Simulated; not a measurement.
# C3H6 at 2 levels of theory: results, times and hardware

C3H6 (SMILES [CH2]C[CH2+]) has 9 atoms, and is taken here with a charge of +1 and with spin multiplicity 2. A run at the r²SCAN-D4/def2-SVP level (72 basis functions) needed 2.8 s, on 2 threads of an Intel Xeon at 2.5 GHz (Skylake/Cascade Lake).

Neighbour distances: C–C 1.43 Å, C–H 1.08 to 1.12 Å. Single points, computed with an electronic-structure code. Settings: unrestricted. Each one ran with 2 threads of an Intel Xeon at 2.5 GHz (Skylake/Cascade Lake).
- r²SCAN-D4 (def2-SVP, 72 functions; no search from other starts): 2.8 s; energy −117.35415 hartree
- HF (STO-3G, 21 functions): 0.43 s; energy −115.33423 hartree

No cost ratio is given, since the runs differ in settings.

The r²SCAN-D4/def2-SVP run was launched with `dft run input.yaml --threads 2 --pin off --max-ram 4350MiB --events-out events.jsonl --progress --plain --runs-dir runs`.

Each time is the wall time of a single run on a shared host, where other jobs can slow it. The program was a development build of December 2026, and later builds may differ in speed. Unless noted, its times include a search for a lower state from other starts. Results belong to these settings; their convergence is not shown here.
